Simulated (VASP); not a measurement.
# SrIrO3: results and run times by method

The system is a crystal of composition SrIrO3. A run at the r²SCAN level (5 atoms, 4×4×4 k mesh) took 75 s in VASP, with 1 MPI rank on an Intel Xeon Platinum 8259CL (Cascade Lake). Every run below took under five minutes.

Cell: 5 atoms, space group Pm-3m, edges of 3.998 Å, angles of 90°, 12.78 Å³ per atom. Single points, run with VASP 6.6.1.

| Method | Basis | k mesh | Gap (eV) | Pressure (GPa) | Net moment (μB) | Wall time | Hardware | Notes |
| --- | --- | --- | --- | --- | --- | --- | --- | --- |
| PBE-D3(BJ) | PAW (Ir, O, Sr_sv), 600 eV | 4×4×4 | none | −1.2 | 1.03 | 26 s | 1 MPI rank, Intel Xeon Platinum 8488C (Sapphire Rapids) | spin-polarised; also populations |
| RPBE | PAW (Ir, O, Sr_sv), 600 eV | 4×4×4 | none | 6.4 | 1.04 | 28 s | 1 MPI rank, Intel Xeon Platinum 8488C (Sapphire Rapids) | spin-polarised; also populations |
| r²SCAN | PAW (Ir, O, Sr_sv), 520 eV | 4×4×4 | none | −2.2 | – | 75 s | 1 MPI rank, Intel Xeon Platinum 8259CL (Cascade Lake) | no spin polarisation; also fields on a grid |
| r²SCAN | PAW (Ir, O, Sr_sv), 660 eV | 6×6×6 | none | −3.3 | – | 2.5 min | 1 MPI rank, AMD EPYC (Zen 5) | no spin polarisation |

No ratio to PBE-D3(BJ) is drawn for r²SCAN (4×4×4 mesh) or r²SCAN (6×6×6 mesh), since the runs differ in hardware and settings. The time of r²SCAN (6×6×6 mesh) includes a first step with PBE, which took 34 s.

The r²SCAN (4×4×4 mesh) run was launched with `mpirun -np 1 vasp_std > vasp.out`.

Each time is the wall time of a single run on a shared host, where other jobs can slow it. The results hold for the settings shown, and need not be converged.
